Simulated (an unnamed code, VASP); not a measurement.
# Timings for NaZnAsH4O6: PBE and r²SCAN

The system is a periodic cell of composition NaZnAsH4O6. A run at the r²SCAN level (26 atoms, 4×4×3 k mesh) finished in 3.1 min in the unnamed code, on 1 thread of an Arm Neoverse V1.

Cell: 26 atoms, space group P-1, edges of 5.754, 6.218 and 7.954 Å, angles of 92.1°, 91.4° and 91.4°, 10.93 Å³ per atom. Single points with forces, stress, populations and field gradients, computed with the unnamed code. Settings: a 4×4×3 k mesh; no spin polarisation. Each one ran with 1 thread of an Arm Neoverse V1.
- PBE (plane waves to 420 eV with PAW): 85 s; gap 3.05 eV, pressure −0.7 GPa, largest force 0.309 eV/Å
- r²SCAN (plane waves to 500 eV with PAW; also fields on a grid): 3.1 min; gap 3.60 eV, pressure −5.4 GPa, largest force 0.869 eV/Å

No cost ratio is given, since the runs differ in settings.

The cell is the same as above. Single point with forces, stress and field gradients, computed with VASP 6.6.1. Settings: plane waves to 520 eV with PAW (As, H, Na_pv, O, Zn); a 4×4×3 k mesh; no spin polarisation. r²SCAN result: gap 3.58 eV, pressure −4.8 GPa, largest force 0.661 eV/Å.

The forces show that the atoms are well away from equilibrium.

The r²SCAN (unnamed code) run was launched with `dft run input.yaml --threads 1 --pin off --max-ram 2560MiB --backend cpu --events-out ev --progress --plain --runs-dir out`.

Each time is the wall time of a single run on a host shared with other jobs, which makes it rough. The unnamed code was a development build of December 2026, and later builds may differ in speed. Gaps are read on the k mesh, which can miss the band edges. The results hold for the settings shown, and need not be converged.
